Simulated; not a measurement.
# The cost of calculations on C6H16InN

C6H16InN has 24 atoms, and is taken here as neutral and with spin multiplicity 1. A run at the RPA@PBE/def2-TZVP level (363 basis functions) needed 14 s, on 4 threads of an Intel Xeon 6975P-C (Granite Rapids), building on an earlier run.

Neighbour distances include: In–N 2.06 Å, In–C 2.18 Å, C–N 1.43 Å, C–C 1.53 Å. Single points, run with an electronic-structure code. Settings: no search from other starts. Each one ran with 4 threads of an Intel Xeon 6975P-C (Granite Rapids).

| Method | Basis | Energy (hartree) | Correlation energy (hartree) | HOMO–LUMO gap (eV) | Dipole (D) | Wall time | Notes |
| --- | --- | --- | --- | --- | --- | --- | --- |
| PBE-D4 | def2-TZVP (363 functions) | −482.84790 | – | 3.02 | – | 3.2 s | core potential; started from an earlier run |
| r²SCAN-D4 | def2-TZVP (363 functions) | −483.12930 | – | 3.44 | 0.95 | 6.5 s | core potential; started from an earlier run; also forces |
| HF | STO-3G (78 functions) | −5970.41150 | – | 12.56 | – | 0.55 s |  |
| B3LYP-D4 | def2-TZVP (363 functions) | −483.35213 | – | 4.41 | – | 6.5 s | core potential; started from an earlier run |
| PBE0-D4 | def2-TZVP (363 functions) | −482.89172 | – | 4.83 | – | 6.5 s | core potential; started from an earlier run |
| PBE-QIDH | def2-TZVP (363 functions) | −482.61911 | – | – | – | 13 s | 11 frozen orbitals; core potential; started from an earlier run |
| MP2 | def2-TZVP (363 functions) | −481.78261 | −1.53711 | – | – | 8.5 s | 11 frozen orbitals; core potential; started from an earlier run |
| RPA@PBE | def2-TZVP (363 functions) | −482.63930 | −2.48600 | – | – | 14 s | 11 frozen orbitals; core potential; started from an earlier run |

No ratio to PBE-D4/def2-TZVP is drawn for the higher levels, because of different settings or a start from an earlier run.

The RPA@PBE/def2-TZVP run was launched with `dft run in.yaml --threads 4 --pin off --events-out ev --progress --plain --max-ram 6963MiB`.

Times are wall-clock times, each measured once on a host shared with other jobs, which makes it rough. The program was a development build of December 2026, and later builds may differ in speed. Results belong to these settings; their convergence is not shown here.
